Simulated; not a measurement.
Timings for MoCd31S32: PBEsol and HSE06

The system is a supercell of composition MoCd31S32 with a charge of +1 per cell. A run at the HSE06 level (64 atoms, 1×1×1 shifted k mesh) took 79 s, on one NVIDIA GB200 GPU and 8 threads of an Arm Neoverse V2.

Cell: 64 atoms, edges of 11.649 Å, angles of 90°, 24.70 Å³ per atom. Single point with forces, populations and analysis of states, run with an electronic-structure code. Settings: plane waves to 420 eV with PAW; a 1×1×1 shifted k mesh; spin-polarised; symmetry off; total moment held. HSE06 took 79 s on one NVIDIA GB200 GPU and 8 threads of an Arm Neoverse V2. Result: largest force 0.376 eV/Å.

At one k point in this cell, the results of HSE06 may be off.

Starting cell: 64 atoms, edges of 11.649 Å, angles of 90°, 24.70 Å³ per atom. Its atoms' positions may differ from those above. Relaxation of the atoms, computed with an electronic-structure code. Further output: populations. Settings: plane waves to 420 eV with PAW; a 1×1×1 shifted k mesh; spin-polarised; symmetry off. PBEsol took 7.1 s on one NVIDIA GB200 GPU and 8 threads of an Arm Neoverse V2. Result: gap 0.26 eV, net moment 3.00 μB.

The HSE06 run was launched with:
    dft run in.yaml --threads 8 --pin off --max-ram 118750MiB --runs-dir r --events-out ev --progress --plain --backend cuda --devices 0, --max-vram 170GiB

Times are wall-clock times, each measured once on a host shared with other jobs, which makes it rough. Other jobs may have used the GPU too. The times of the program are those of a development build of December 2026. With spin, its times can include a search for a lower state. Gaps lie between the cell's highest filled and lowest empty level on the k mesh. Results belong to these settings; their convergence is not shown here.
